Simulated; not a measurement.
# How long does r²SCAN take for CaGe?

The system is a crystal of composition CaGe. A relaxation of cell and atoms at the r²SCAN level (4 atoms, 12×12×12 k mesh) needed 2.9 min, on 1 thread of an AMD EPYC 9R45 (Zen 5). Every run below took under five minutes.

Starting cell: 4 atoms, space group Cmcm, edges of 5.850, 5.850 and 4.024 Å, angles of 90°, 90° and 134.1°, 24.71 Å³ per atom. Relaxations of cell and atoms, computed with an electronic-structure code. Settings: a 12×12×12 k mesh; no spin polarisation.

| Method | Basis | Relaxed volume (Å³/atom) | Gap (eV) | Wall time | Hardware |
| --- | --- | --- | --- | --- | --- |
| PBE | PAW, 420 eV | 25.09 | none | 2.0 min | 1 thread, Intel Xeon Platinum 8488C (Sapphire Rapids) |
| r²SCAN | PAW, 500 eV | 24.62 | none | 2.9 min | 1 thread, AMD EPYC 9R45 (Zen 5) |

No cost ratio is given, since the runs differ in hardware and settings.

The r²SCAN run was launched with `dft run input.yaml --threads 1 --pin off --max-ram 2560MiB --backend cpu --events-out ev --progress --plain --runs-dir out`.

Each time is the wall time of a single run on a host shared with other jobs, which makes it rough. The program was a development build of December 2026, and later builds may differ in speed. The results hold for the settings shown, and need not be converged.
